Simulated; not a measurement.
# CH3OSi at 6 levels of theory: results, times and hardware

CH3OSi has 6 atoms, and is taken here with a charge of −1 and with spin multiplicity 1. A run at the CCSD(T)/def2-TZVPPD level (176 basis functions) finished in 29 s, on 2 threads of an Arm Neoverse V1. Every run below took under a minute.

Neighbour distances include: Si–O 1.89 Å, Si–C 1.90 Å, C–O 1.67 Å, Si–H 1.55 Å. Single points, computed with an electronic-structure code. Settings: def2-TZVPPD (176 functions). Each one ran with 2 threads of an Arm Neoverse V1.

| Method | Energy (hartree) | Correlation energy (hartree) | HOMO–LUMO gap (eV) | Wall time | Notes |
| --- | --- | --- | --- | --- | --- |
| PBE-D4 | −404.29955 | – | – | 1.8 s |  |
| r²SCAN-D4 | −404.48161 | – | – | 3.6 s |  |
| B3LYP-D4 | −404.60315 | – | – | 2.5 s |  |
| PBE0-D4 | −404.31981 | – | 3.13 | 2.2 s |  |
| ωB97M-V | −404.50977 | – | – | 8.5 s |  |
| CCSD(T) | −403.91035 | −0.59373 | – | 29 s | 7 frozen orbitals |

On like hardware and at like settings, r²SCAN-D4 took about 2.0 times as long as PBE-D4, ωB97M-V about 4.7 times and CCSD(T) about 16 times. The highest filled level lies above zero in at least one run, where the extra charge is then held only by the finite basis.

The CCSD(T) run was launched with `dft run in.yaml --threads 2 --pin off --events-out ev --progress --plain --max-ram 4352MiB`.

Times are wall-clock times, each measured once on a host shared with other jobs, which makes it rough. The times of the program are those of a development build of December 2026. Unless noted, its times include a search for a lower state from other starts. The results hold for the settings shown, and need not be converged.
